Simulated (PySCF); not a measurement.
# PbH5O4 at 2 levels of theory: results, times and hardware

PbH5O4 has 10 atoms, and is taken here with a charge of +1 and with spin multiplicity 1. A run at the CAM-B3LYP level (107 basis functions) needed 22 s in PySCF, on 2 threads of an Arm Neoverse V1, building on an earlier run.

Neighbour distances: Pb–O 2.04 to 2.32 Å, O–H 0.97 Å. Single points with forces, computed with PySCF 2.14.0. Settings: Pb def2-SVP with ECP60, O def2-SVP, H def2-SVP (107 functions); density fitting; started from an earlier run. Each one ran with 2 threads of an Arm Neoverse V1.
- revPBE: 23 s; energy −496.22638 hartree, HOMO–LUMO gap 2.58 eV
- CAM-B3LYP: 22 s; energy −496.09476 hartree, HOMO–LUMO gap 7.75 eV

No ratio is drawn from the two times, because of a start from an earlier run.

The CAM-B3LYP run was launched with `OMP_NUM_THREADS=2 python run.py`.

Each time is the wall time of a single run on a shared host, where other jobs can slow it. Results belong to these settings; their convergence is not shown here.
